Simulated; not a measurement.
# What PBE and r²SCAN cost for Zr3ZnN

The system is a crystal of composition Zr3ZnN. A run at the r²SCAN level (5 atoms, 8×8×8 k mesh) finished in 78 s, on 1 thread of an Arm Neoverse V2. Every run below took under five minutes.

Cell: 5 atoms, space group Pm-3m, edges of 4.446 Å, angles of 90°, 17.58 Å³ per atom. Single points with forces and stress, run with an electronic-structure code. Settings: no spin polarisation. Each run used 1 thread of an Arm Neoverse V2.

| Method | Basis | k mesh | Gap (eV) | Pressure (GPa) | Wall time | Notes |
| --- | --- | --- | --- | --- | --- | --- |
| PBE | PAW, 420 eV | 4×4×4 | none | 0.1 | 2.0 s |  |
| r²SCAN | PAW, 500 eV | 8×8×8 | none | −1.2 | 78 s | also bands on a path, DOS, Bader charges, populations and fields on a grid |

No ratio is drawn from the two times, since the runs differ in settings.

The r²SCAN run was launched with `dft run input.yaml --threads 1 --pin off --max-ram 3072MiB --backend cpu --events-out ev --progress --plain --runs-dir out`.

Times are wall-clock times, each measured once on a host shared with other jobs, which makes it rough. The program was a development build of December 2026, and later builds may differ in speed. Results belong to these settings; their convergence is not shown here.
